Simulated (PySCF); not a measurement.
# CH2OPb at 2 levels of theory: results, times and hardware

CH2OPb has 5 atoms, and is taken here with a charge of +2 and with spin multiplicity 1. A run at the r²SCAN level (64 basis functions) needed 2.2 s in PySCF, on 2 threads of an Intel Xeon 6975P-C (Granite Rapids), building on an earlier run. Every run below took under ten seconds.

Neighbour distances: Pb–O 2.25 Å, C–O 1.24 Å, C–H 1.11 Å. Single points with forces, run with PySCF 2.14.0. Settings: Pb def2-SVP with ECP60, O def2-SVP, C def2-SVP, H def2-SVP (64 functions); density fitting; started from an earlier run. Each one ran with 2 threads of an Intel Xeon 6975P-C (Granite Rapids).

| Method | Energy (hartree) | HOMO–LUMO gap (eV) | Wall time |
| --- | --- | --- | --- |
| PBE | −306.49814 | 2.62 | 1.7 s |
| r²SCAN | −306.61874 | 3.17 | 2.2 s |

No ratio is drawn from the two times, because of a start from an earlier run.

The r²SCAN run was launched with `OMP_NUM_THREADS=2 python run.py`.

Times are wall-clock times, each measured once on a host shared with other jobs, which makes it rough. The results hold for the settings shown, and need not be converged.
